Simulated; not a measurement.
# Timings for YbFeGe: PBE, r²SCAN and more

The system is a crystal of composition YbFeGe. A relaxation of cell and atoms at the r²SCAN level (6 atoms, 6×6×4 k mesh) finished in 3.4 min, on 8 threads of an Arm Neoverse V2.

Starting cell: 6 atoms, space group C2/m, edges of 5.670, 5.670 and 6.737 Å, angles of 124.9°, 124.9° and 40.4°, 18.55 Å³ per atom. Relaxations of cell and atoms, computed with an electronic-structure code. Further output: populations. Settings: spin-polarised. Each run used 8 threads of an Arm Neoverse V2.

| Method | Basis | k mesh | Relaxed volume (Å³/atom) | Gap (eV) | Net moment (μB) | Wall time | Notes |
| --- | --- | --- | --- | --- | --- | --- | --- |
| PBE | PAW, 420 eV | 10×10×6 | 19.49 | none | 3.93 | 7.8 min |  |
| PBEsol | PAW, 420 eV | 10×10×6 | 18.27 | none | 3.66 | 12 min | also fields on a grid |
| r²SCAN | PAW, 500 eV | 6×6×4 | 19.46 | none | 5.29 | 3.4 min |  |

No ratio to PBE is drawn for r²SCAN, since the runs differ in settings.

The r²SCAN run was launched with `dft run input.yaml --threads 8 --pin off --max-ram 14336MiB --backend cpu --events-out ev --progress --plain --runs-dir out`.

Times are wall-clock times, each measured once on a host shared with other jobs, which makes it rough. The times of the program are those of a development build of December 2026. With spin, its times can include a search for a lower state. Some runs may not have reached the lowest state. Results belong to these settings; their convergence is not shown here.
